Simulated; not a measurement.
Timings for C3H4ClN: BLYP, CCSD(T) and more

C3H4ClN (SMILES CN=C=CCl) has 9 atoms, and is taken here as neutral and with spin multiplicity 1. A run at the CCSD(T)/def2-TZVPP level (222 basis functions) needed 1.9 min, on 2 threads of an Arm Neoverse V2. Every run below took under five minutes.

Neighbour distances: C–Cl 1.73 Å, C–N 1.21 to 1.45 Å, C–C 1.31 Å, C–H 1.08 to 1.09 Å. Single points, run with an electronic-structure code. Hardware for each run: 2 threads of an Arm Neoverse V2.

Method     Basis                       Energy (hartree)  Correlation energy (hartree)  HOMO–LUMO gap (eV)  Dipole (D)  Wall time  Notes
BLYP-D4    def2-TZVPP (222 functions)  −631.64603        –                             3.39                –           2.5 s
revPBE-D4  def2-TZVPP (222 functions)  −631.58761        –                             3.40                –           2.4 s
B97M-V     def2-TZVPP (222 functions)  −631.56739        –                             4.01                –           11 s
r²SCAN-D4  def2-TZVPP (222 functions)  −631.56262        –                             3.77                2.35        5.5 s      also forces
BHLYP-D4   def2-TZVPP (222 functions)  −631.59018        –                             7.91                –           3.3 s
HSE06-D4   def2-TZVPP (222 functions)  −631.32325        –                             4.84                –           3.3 s
PBE0-D4    def2-TZVPP (222 functions)  −631.34059        –                             5.62                –           3.0 s
B2PLYP     def2-TZVPP (222 functions)  −631.41567        –                             –                   –           6.0 s      9 frozen orbitals
MP2        def2-QZVPP (418 functions)  −630.84053        −0.92928                      –                   –           22 s       9 frozen orbitals
RPA@PBE    def2-TZVPP (222 functions)  −631.23296        −1.39598                      –                   –           5.5 s      9 frozen orbitals
CCSD(T)    def2-TZVPP (222 functions)  −630.83589        −0.94497                      –                   –           1.9 min    9 frozen orbitals

On like hardware and at like settings, B2PLYP/def2-TZVPP took about 2.4 times as long as BLYP-D4/def2-TZVPP, RPA@PBE/def2-TZVPP about 2.2 times and CCSD(T)/def2-TZVPP about 47 times. No ratio to BLYP-D4/def2-TZVPP is drawn for r²SCAN-D4/def2-TZVPP or MP2/def2-QZVPP, since the runs differ in settings.

The CCSD(T)/def2-TZVPP run was launched with:
    dft run in.yaml --threads 2 --pin off --events-out ev --progress --plain --max-ram 4352MiB

Each time is the wall time of a single run on a shared host, where other jobs can slow it. The times of the program are those of a development build of December 2026. Unless noted, its times include a search for a lower state from other starts. Results belong to these settings; their convergence is not shown here.
